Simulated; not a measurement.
# C2H8GeN2 at 11 levels of theory: results, times and hardware

C2H8GeN2 (SMILES C[N](C)[Ge][NH2]) has 13 atoms, and is taken here as neutral and with spin multiplicity 1. A run at the CCSD(T)/def2-TZVPP level (284 basis functions) finished in 8.6 min, on 4 threads of an Arm Neoverse V2. Every run below took under ten minutes.

Neighbour distances: Ge–N 1.83 to 1.84 Å, C–N 1.44 Å, N–H 1.01 Å, C–H 1.09 to 1.10 Å. Single points, run with an electronic-structure code. Hardware for each run: 4 threads of an Arm Neoverse V2.

| Method | Basis | Energy (hartree) | Correlation energy (hartree) | HOMO–LUMO gap (eV) | Dipole (D) | Wall time | Notes |
| --- | --- | --- | --- | --- | --- | --- | --- |
| LDA | def2-TZVPP (284 functions) | −2262.81794 | – | 3.58 | – | 1.9 s |  |
| BLYP-D4 | def2-TZVPP (284 functions) | −2267.63159 | – | 3.60 | – | 3.3 s |  |
| B97M-V | def2-TZVPP (284 functions) | −2267.22032 | – | 4.06 | – | 14 s |  |
| r²SCAN-D4 | def2-TZVPP (284 functions) | −2267.51029 | – | 3.94 | 1.47 | 8.0 s | also forces |
| BHLYP-D4 | def2-TZVPP (284 functions) | −2267.50367 | – | 7.58 | – | 5.5 s |  |
| HSE06-D4 | def2-TZVPP (284 functions) | −2267.13839 | – | 4.83 | – | 5.5 s |  |
| PBE0-D4 | def2-TZVPP (284 functions) | −2267.14912 | – | 5.60 | – | 4.9 s |  |
| B2PLYP | def2-TZVPP (284 functions) | −2267.09998 | – | – | – | 9.5 s | 13 frozen orbitals |
| MP2 | def2-QZVPP (557 functions) | −2266.13502 | −1.33698 | – | – | 47 s | 13 frozen orbitals |
| RPA@PBE | def2-TZVPP (284 functions) | −2266.31464 | −1.63843 | – | – | 11 s | 13 frozen orbitals |
| CCSD(T) | def2-TZVPP (284 functions) | −2265.84349 | −1.09696 | – | – | 8.6 min | 13 frozen orbitals |

On like hardware and at like settings, B2PLYP/def2-TZVPP took about 5.1 times as long as LDA/def2-TZVPP, RPA@PBE/def2-TZVPP about 5.7 times and CCSD(T)/def2-TZVPP about 280 times. No ratio to LDA/def2-TZVPP is drawn for r²SCAN-D4/def2-TZVPP or MP2/def2-QZVPP, since the runs differ in settings.

The CCSD(T)/def2-TZVPP run was launched with `dft run in.yaml --threads 4 --pin off --events-out ev --progress --plain --max-ram 11315MiB`.

Each time is the wall time of a single run on a host shared with other jobs, which makes it rough. The times of the program are those of a development build of December 2026. Unless noted, its times include a search for a lower state from other starts. The results hold for the settings shown, and need not be converged.
